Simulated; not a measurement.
# What PBE and B3LYP cost for CH7NOSi2

CH7NOSi2 has 12 atoms, and is taken here as neutral and with spin multiplicity 1. A geometry optimisation at the B3LYP/def2-mTZVP level (127 basis functions) needed 2.2 min, on 2 threads of an Arm Neoverse V1.

Neighbour distances at the start include: Si–Si 2.76 Å, Si–O 1.66 Å, Si–N 1.67 to 1.73 Å, Si–C 1.82 Å. Geometry optimisations, run with an electronic-structure code.

| Method | Basis | Energy (hartree) | Dipole (D) | Wall time | Hardware |
| --- | --- | --- | --- | --- | --- |
| PBE-D4 | def2-SVP (113 functions) | −750.48593 | 2.04 | 21 s | 4 threads, Arm Neoverse V2 |
| B3LYP | def2-mTZVP (127 functions) | −751.41053 | 2.19 | 2.2 min | 2 threads, Arm Neoverse V1 |

No ratio is drawn from the two times, since the runs differ in hardware and settings.

The B3LYP/def2-mTZVP run was launched with `dft run input.yaml --threads 2 --pin off --max-ram 3072MiB --backend cpu --events-out ev --progress --plain --runs-dir out`.

Times are wall-clock times, each measured once on a host shared with other jobs, which makes it rough. The times of the program are those of a development build of December 2026. Unless noted, its times include a search for a lower state from other starts. Results belong to these settings; their convergence is not shown here.
